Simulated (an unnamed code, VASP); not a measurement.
# In4Sb3As: results and run times by method

The system is a crystal of composition In4Sb3As. A run at the HSE06 level (8 atoms, 4×2×2 k mesh) took 3.6 min in the unnamed code, on 4 threads of an Arm Neoverse V1.

Cell: 8 atoms, space group Pmm2, edges of 4.560, 9.127 and 6.436 Å, angles of 90°, 33.48 Å³ per atom. Single points with forces, stress and bands on a path, computed with the unnamed code. Settings: no spin polarisation. Hardware for each run: 4 threads of an Arm Neoverse V1.
- PBE (plane waves to 420 eV with PAW; 6×4×4 mesh): 48 s; no gap, pressure 1.5 GPa, largest force 0.023 eV/Å
- r²SCAN (plane waves to 500 eV with PAW; 6×4×4 mesh): 48 s; no gap, pressure 0.0 GPa, largest force 0.001 eV/Å
- HSE06 (plane waves to 420 eV with PAW; 4×2×2 mesh): 3.6 min; gap 0.12 eV, pressure −0.2 GPa, largest force 0.053 eV/Å

No ratio to PBE is drawn for r²SCAN or HSE06, since the runs differ in settings.

Starting cell: 8 atoms, space group Pmm2, edges of 4.618, 9.239 and 6.512 Å, angles of 90°, 34.72 Å³ per atom. Relaxation of cell and atoms, computed with VASP 6.6.1. Settings: plane waves to 550 eV with PAW (As, In_d, Sb); a 6×4×4 k mesh; no spin polarisation. r²SCAN result: relaxed volume 33.48 Å³/atom, gap 0.04 eV.

r²SCAN includes a first relaxation with PBE.

The HSE06 run was launched with `dft run input.yaml --threads 4 --pin off --max-ram 6451MiB --backend cpu --events-out ev --progress --plain --runs-dir out`.

Each time is the wall time of a single run on a shared host, where other jobs can slow it. The times of the unnamed code are those of a development build of December 2026. Gaps are read on the k mesh, which can miss the band edges. The results hold for the settings shown, and need not be converged.
